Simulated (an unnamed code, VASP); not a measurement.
The cost of calculations on Cu8Se3O

The system is a crystal of composition Cu8Se3O. A relaxation of cell and atoms at the r²SCAN+U level (12 atoms, 6×6×6 k mesh) took 2.4 min in the unnamed code, on 2 threads of an AMD EPYC 9R45 (Zen 5).

Starting cell: 12 atoms, space group F-43m, edges of 7.030 Å, angles of 60°, 20.47 Å³ per atom. Relaxation of cell and atoms, run with the unnamed code. Settings: plane waves to 500 eV with PAW; a 6×6×6 k mesh; no spin polarisation. r²SCAN+U (U = 4 eV on Cu) took 2.4 min on 2 threads of an AMD EPYC 9R45 (Zen 5). Result: relaxed volume 20.79 Å³/atom, gap 1.86 eV.

Another cell: 12 atoms, space group F-43m, edges of 7.159 Å, angles of 60°, 21.62 Å³ per atom. Single point with forces and stress, computed with VASP 6.6.1. Settings: plane waves to 600 eV with PAW (Cu, O, Se); a 6×6×6 k mesh; no spin polarisation; PBE+U (U = 4 eV on Cu) with 1 MPI rank on an Intel Xeon Platinum 8488C (Sapphire Rapids). Result: gap 1.27 eV, pressure −0.8 GPa, largest force 0.141 eV/Å.

The r²SCAN+U run was launched with:
    dft run input.yaml --threads 2 --pin off --max-ram 5120MiB --backend cpu --events-out ev --progress --plain --runs-dir out

Times are wall-clock times, each measured once on a host shared with other jobs, which makes it rough. The unnamed code was a development build of December 2026, and later builds may differ in speed. Gaps are read on the k mesh, which can miss the band edges. The results hold for the settings shown, and need not be converged.
